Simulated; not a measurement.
# What r²SCAN and HSE06 cost for Cs7MoSn8I24

The system is a supercell of composition Cs7MoSn8I24. A run at the HSE06 level (40 atoms, 1×1×1 shifted k mesh) needed 52 s, on one NVIDIA GB200 GPU and 8 threads of an Arm Neoverse V2.

Cell: 40 atoms, edges of 12.314 Å, angles of 90°, 46.69 Å³ per atom. Single points with forces, populations and analysis of states, computed with an electronic-structure code. Settings: a 1×1×1 shifted k mesh; spin-polarised; symmetry off. Each run used one NVIDIA GB200 GPU and 8 threads of an Arm Neoverse V2.
- r²SCAN (plane waves to 500 eV with PAW): 10 s; gap 0.82 eV, largest force 0.326 eV/Å, net moment 5.00 μB
- HSE06 (plane waves to 420 eV with PAW): 52 s; largest force 0.281 eV/Å

No cost ratio is given, since the runs differ in settings. At one k point in this cell, the results of HSE06 may be off.

The HSE06 run was launched with `dft run in.yaml --threads 8 --pin off --max-ram 118750MiB --runs-dir r --events-out ev --progress --plain --backend cuda --devices 0, --max-vram 170GiB`.

Times are wall-clock times, each measured once on a shared host, where other jobs can slow it. Other jobs may have used the GPU too. The program was a development build of December 2026, and later builds may differ in speed. With spin, its times can include a search for a lower state. Gaps lie between the cell's highest filled and lowest empty level on the k mesh. Results belong to these settings; their convergence is not shown here.
